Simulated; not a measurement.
# How long does CCSD(T) take for CH5BOSi?

CH5BOSi has 9 atoms, and is taken here as neutral and with spin multiplicity 1. A run at the CCSD(T)/def2-TZVPP level (205 basis functions) needed 42 s, on 2 threads of an Intel Xeon Platinum 8488C (Sapphire Rapids). Every run below took under a minute.

Neighbour distances include: Si–C 1.91 Å, B–Si 2.03 Å, B–O 1.36 Å, O–H 0.96 Å. Single points, computed with an electronic-structure code. Settings: def2-TZVPP (205 functions). Each run used 2 threads of an Intel Xeon Platinum 8488C (Sapphire Rapids).

| Method | Energy (hartree) | Correlation energy (hartree) | HOMO–LUMO gap (eV) | Wall time | Notes |
| --- | --- | --- | --- | --- | --- |
| PBE-D4 | −430.39337 | – | – | 1.6 s |  |
| r²SCAN-D4 | −430.60625 | – | – | 2.6 s |  |
| B3LYP-D4 | −430.75820 | – | – | 2.0 s |  |
| PBE0-D4 | −430.43109 | – | 3.30 | 2.1 s |  |
| ωB97M-V | −430.63611 | – | – | 6.0 s |  |
| CCSD(T) | −429.98296 | −0.68546 | – | 42 s | 8 frozen orbitals |

On like hardware and at like settings, r²SCAN-D4 took about 1.6 times as long as PBE-D4, ωB97M-V about 3.6 times and CCSD(T) about 25 times.

The CCSD(T) run was launched with `dft run in.yaml --threads 2 --pin off --events-out ev --progress --plain --max-ram 4352MiB`.

Each time is the wall time of a single run on a host shared with other jobs, which makes it rough. The program was a development build of December 2026, and later builds may differ in speed. Unless noted, its times include a search for a lower state from other starts. Results belong to these settings; their convergence is not shown here.
